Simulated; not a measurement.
# What PBE and PBE0 cost for C6H15NbO3Se

C6H15NbO3Se has 26 atoms, and is taken here with a charge of −1 and with spin multiplicity 2. A run at the PBE0-D4/def2-SVP level (264 basis functions) needed 51 s, on 4 threads of an Arm Neoverse V2. Every run below took under a minute.

Neighbour distances include: Nb–Se 2.31 Å, Nb–O 1.88 Å, C–O 1.41 Å, C–C 1.52 Å. Single points, run with an electronic-structure code. Settings: def2-SVP (264 functions); unrestricted; no search from other starts; core potential. Hardware for each run: 4 threads of an Arm Neoverse V2.

| Method | Energy (hartree) | Wall time | Notes |
| --- | --- | --- | --- |
| PBE-D4 | −2920.55861 | 36 s | started from an earlier run |
| revPBE-D4 | −2921.21244 | 36 s | started from an earlier run |
| PBE0-D4 | −2920.63911 | 51 s |  |

No ratio to PBE-D4 is drawn for PBE0-D4, since the runs differ in settings. The highest filled level lies above zero in at least one run, where the extra charge is then held only by the finite basis.

The PBE0-D4 run was launched with `dft run in.yaml --threads 4 --pin off --events-out ev --progress --plain --max-ram 6963MiB`.

Times are wall-clock times, each measured once on a host shared with other jobs, which makes it rough. The times of the program are those of a development build of December 2026. Results belong to these settings; their convergence is not shown here.
